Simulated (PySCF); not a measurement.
C4H6B2O2 at 2 levels of theory: results, times and hardware

C4H6B2O2 (SMILES BOBc1ccco1) has 14 atoms, and is taken here as neutral and with spin multiplicity 1. A TDDFT calculation at the PBE0/def2-SVPD level (214 basis functions) needed 28 s in PySCF, on 1 thread of an Intel Xeon 6975P-C (Granite Rapids). Every run below took under a minute.

Neighbour distances include: C–O 1.33 to 1.36 Å, B–O 1.29 to 1.30 Å, C–C 1.36 to 1.41 Å, B–C 1.56 Å. TDDFT calculations with polarisability, computed with PySCF 2.14.0 (with in-house routines). Settings: density fitting. Each one ran with 1 thread of an Intel Xeon 6975P-C (Granite Rapids).

Method  Basis                      Lowest singlet excitation (eV)  HOMO–LUMO gap (eV)  Wall time  Notes
PBE0    def2-SVPD (214 functions)  5.06                            5.65                28 s       6 singlets and 2 triplets; also fields on a grid
WP04    cc-pVDZ (142 functions)    5.16                            4.77                12 s       6 singlets; Tamm–Dancoff; continuum solvent, cyclohexane

No ratio is drawn from the two times, since the runs differ in settings.

Times are wall-clock times, each measured once on a host shared with other jobs, which makes it rough. Results belong to these settings; their convergence is not shown here.
